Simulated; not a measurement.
C3H7Ag: results and run times by method

C3H7Ag (SMILES CC[CH2][Ag]) has 11 atoms, and is taken here as neutral and with spin multiplicity 1. A run at the CCSD(T)/def2-SVP level (108 basis functions) took 23 s, on 2 threads of an Arm Neoverse V1.

Neighbour distances: Ag–C 2.11 Å, C–C 1.52 Å, C–H 1.10 to 1.11 Å. Single points, run with an electronic-structure code. Settings: core potential. Each run used 2 threads of an Arm Neoverse V1.

Method   Basis                       Energy (hartree)  Correlation energy (hartree)  HOMO–LUMO gap (eV)  Dipole (D)  Wall time  Notes
PBE0     def2-TZVPD (214 functions)  −265.38557        –                             4.15                1.47        7.5 s      also forces
MP2      def2-TZVPP (247 functions)  −265.02760        −1.23268                      –                   –           6.6 s      3 frozen orbitals
CCSD(T)  def2-SVP (108 functions)    −264.48159        −0.84770                      –                   –           23 s       3 frozen orbitals

No ratio to PBE0/def2-TZVPD is drawn for MP2/def2-TZVPP or CCSD(T)/def2-SVP, since the runs differ in settings.

Another geometry was used too. Neighbour distances: Ag–C 2.16 Å, C–C 1.53 to 1.54 Å, C–H 1.09 to 1.10 Å. Single point, computed with an electronic-structure code. Settings: def2-SVP (108 functions); no search from other starts; core potential. r²SCAN-D4 took 2.3 s on 2 threads of an Arm Neoverse V1. Result: energy −265.34469 hartree.

The CCSD(T)/def2-SVP run was launched with:
    dft run input.yaml --threads 2 --pin off --max-ram 4350MiB --events-out events.jsonl --progress --plain --runs-dir runs

Each time is the wall time of a single run on a host shared with other jobs, which makes it rough. The times of the program are those of a development build of December 2026. Unless noted, its times include a search for a lower state from other starts. Results belong to these settings; their convergence is not shown here.
